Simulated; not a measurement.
# C2H7FO2Si2: results and run times by method

C2H7FO2Si2 (SMILES C=C[SiH](O)[SiH](O)F) has 14 atoms, and is taken here as neutral and with spin multiplicity 1. A run at the CCSD(T)/def2-TZVPP level (337 basis functions) took 15 s, on one NVIDIA H100 GPU and 2 threads of an AMD EPYC 7R13 (Zen 3).

Neighbour distances include: Si–Si 2.35 Å, Si–F 1.61 Å, Si–O 1.64 to 1.65 Å, Si–C 1.85 Å. Single points, run with an electronic-structure code. Hardware for each run: one NVIDIA H100 GPU and 2 threads of an AMD EPYC 7R13 (Zen 3).

| Method | Basis | Energy (hartree) | Correlation energy (hartree) | HOMO–LUMO gap (eV) | Dipole (D) | Wall time | Notes |
| --- | --- | --- | --- | --- | --- | --- | --- |
| PBE-D4 | def2-TZVPP (337 functions) | −909.35576 | – | 4.61 | 1.12 | 4.2 s | also forces |
| r²SCAN-D4 | def2-TZVPP (337 functions) | −909.79930 | – | 5.07 | 1.16 | 5.0 s | also forces |
| B3LYP-D4 | def2-TZVPP (337 functions) | −910.07767 | – | 6.33 | 1.19 | 4.2 s | also forces |
| PBE0-D4 | def2-TZVPP (337 functions) | −909.42125 | – | 6.71 | – | 2.6 s |  |
| ωB97X-V | def2-TZVPP (337 functions) | −909.81059 | – | 11.09 | – | 4.8 s |  |
| B2PLYP | def2-TZVPP (337 functions) | −909.55252 | – | – | – | 4.3 s | 15 frozen orbitals |
| MP2 | def2-QZVPP (635 functions) | −908.58794 | −1.38895 | – | – | 4.6 s | 15 frozen orbitals |
| CCSD(T) | def2-TZVPP (337 functions) | −908.54414 | −1.37934 | – | – | 15 s | 15 frozen orbitals |

No ratio to PBE-D4/def2-TZVPP is drawn for the higher levels, because of different settings or a GPU on a shared host.

The CCSD(T)/def2-TZVPP run was launched with `dft run in.yaml --threads 2 --pin off --events-out ev --progress --plain --max-ram 22528MiB --backend cuda --devices 0, --max-vram 18GiB`.

Each time is the wall time of a single run on a host shared with other jobs, which makes it rough. Other jobs may have used the GPU too. The times of the program are those of a development build of December 2026. Unless noted, its times include a search for a lower state from other starts. Results belong to these settings; their convergence is not shown here.
